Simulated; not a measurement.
# How long does PBE0 take for GaBrF2?

GaBrF2 (SMILES [F][Ga]([F])[Br]) has 4 atoms, and is taken here as neutral and with spin multiplicity 1. A geometry optimisation at the PBE0-D4/def2-SVPD level (125 basis functions) finished in 30 s, on 1 thread of an Intel Xeon Platinum 8488C (Sapphire Rapids).

Neighbour distances at the start: Ga–Br 2.26 Å, Ga–F 1.76 Å. Geometry optimisations, computed with an electronic-structure code. Settings: def2-SVPD (125 functions). Each one ran with 1 thread of an Intel Xeon Platinum 8488C (Sapphire Rapids).

| Method | Energy (hartree) | Dipole (D) | Wall time |
| --- | --- | --- | --- |
| PBE-D4 | −4697.27861 | 1.68 | 11 s |
| PBE0-D4 | −4697.40084 | 1.66 | 30 s |

No cost ratio is given, because of possibly different numbers of steps.

The PBE0-D4 run was launched with `dft run input.yaml --threads 1 --pin off --max-ram 2560MiB --backend cpu --events-out ev --progress --plain --runs-dir out`.

Times are wall-clock times, each measured once on a shared host, where other jobs can slow it. The program was a development build of December 2026, and later builds may differ in speed. Unless noted, its times include a search for a lower state from other starts. The results hold for the settings shown, and need not be converged.
